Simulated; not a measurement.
# The cost of calculations on Ni2Al

Ni2Al has 3 atoms, and is taken here with a charge of −1 and with spin multiplicity 5, which need not be its ground state. A run at the RPA@PBE/def2-TZVPD level (139 basis functions) finished in 8.0 s, on 4 threads of an Arm Neoverse V2, building on an earlier run. Every run below took under a minute.

Neighbour distances: Ni–Ni 2.32 Å, Ni–Al 2.27 Å. Single points, computed with an electronic-structure code. Settings: def2-TZVPD (139 functions); unrestricted; no search from other starts; started from an earlier run. Each run used 4 threads of an Arm Neoverse V2.

| Method | Energy (hartree) | Correlation energy (hartree) | Wall time | Notes |
| --- | --- | --- | --- | --- |
| BLYP-D4 | −3259.32792 | – | 13 s |  |
| PBE-D4 | −3258.53434 | – | 9.0 s |  |
| B97M-V | −3258.40146 | – | 36 s |  |
| r²SCAN-D4 | −3259.06061 | – | 18 s |  |
| HF | −3255.50589 | – | 7.0 s |  |
| BHLYP-D4 | −3258.96214 | – | 20 s |  |
| HSE06-D4 | −3258.49484 | – | 12 s |  |
| PBE0-D4 | −3258.50852 | – | 28 s |  |
| RPA@PBE | −3257.17662 | −2.01728 | 8.0 s | 15 frozen orbitals |

No ratio to PBE-D4 is drawn for the higher levels, because of a start from an earlier run. The highest filled level lies above zero in at least one run, where the extra charge is then held only by the finite basis. ⟨S²⟩ of the unrestricted determinant reaches 6.47, against 6.00 for a pure spin state.

The RPA@PBE run was launched with `dft run in.yaml --threads 4 --pin off --events-out ev --progress --plain --max-ram 3916MiB`.

Each time is the wall time of a single run on a host shared with other jobs, which makes it rough. The times of the program are those of a development build of December 2026. The results hold for the settings shown, and need not be converged.
